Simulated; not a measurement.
# What HF and r²SCAN cost for SnPH5S

SnPH5S (SMILES P[SH]=[SnH2]) has 8 atoms, and is taken here as neutral and with spin multiplicity 1. A run at the r²SCAN-D4/def2-SVP level (87 basis functions) finished in 1.6 s, on 2 threads of an Arm Neoverse V1. Every run below took under ten seconds.

Neighbour distances include: Sn–S 2.76 Å, P–S 2.12 Å, Sn–H 1.79 to 1.81 Å, S–H 1.33 Å. Single points, computed with an electronic-structure code. Each run used 2 threads of an Arm Neoverse V1.
- r²SCAN-D4 (def2-SVP, 87 functions; no search from other starts; core potential): 1.6 s; energy −956.60747 hartree
- HF (STO-3G, 50 functions): 0.38 s; energy −6696.22816 hartree

No ratio is drawn from the two times, since the runs differ in settings.

The r²SCAN-D4/def2-SVP run was launched with `dft run input.yaml --threads 2 --pin off --max-ram 4350MiB --events-out events.jsonl --progress --plain --runs-dir runs`.

Each time is the wall time of a single run on a host shared with other jobs, which makes it rough. The times of the program are those of a development build of December 2026. Unless noted, its times include a search for a lower state from other starts. The results hold for the settings shown, and need not be converged.
